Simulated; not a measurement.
# The cost of calculations on C4H6BClSi

C4H6BClSi (SMILES BC1=C[SiH2]C(Cl)=C1) has 13 atoms, and is taken here as neutral and with spin multiplicity 1. A run at the r²SCAN-D4/def2-SVP level (136 basis functions) took 10 s, on 2 threads of an Intel Xeon at 2.5 GHz (Skylake/Cascade Lake).

Neighbour distances include: C–Cl 1.72 Å, Si–C 1.88 to 1.90 Å, C–C 1.34 to 1.47 Å, B–C 1.55 Å. Single points, computed with an electronic-structure code. Hardware for each run: 2 threads of an Intel Xeon at 2.5 GHz (Skylake/Cascade Lake).

| Method | Basis | Energy (hartree) | HOMO–LUMO gap (eV) | Wall time | Notes |
| --- | --- | --- | --- | --- | --- |
| r²SCAN-D4 | def2-SVP (136 functions) | −929.97604 | 2.46 | 10 s | no search from other starts |
| HF | STO-3G (49 functions) | −917.61812 | – | 2.7 s |  |

No cost ratio is given, since the runs differ in settings. A busy host probably lengthened the run of HF/STO-3G.

The r²SCAN-D4/def2-SVP run was launched with `dft run input.yaml --threads 2 --pin off --max-ram 5220MiB --events-out events.jsonl --progress --plain --runs-dir runs`.

Each time is the wall time of a single run on a shared host, where other jobs can slow it. The program was a development build of December 2026, and later builds may differ in speed. Unless noted, its times include a search for a lower state from other starts. The results hold for the settings shown, and need not be converged.
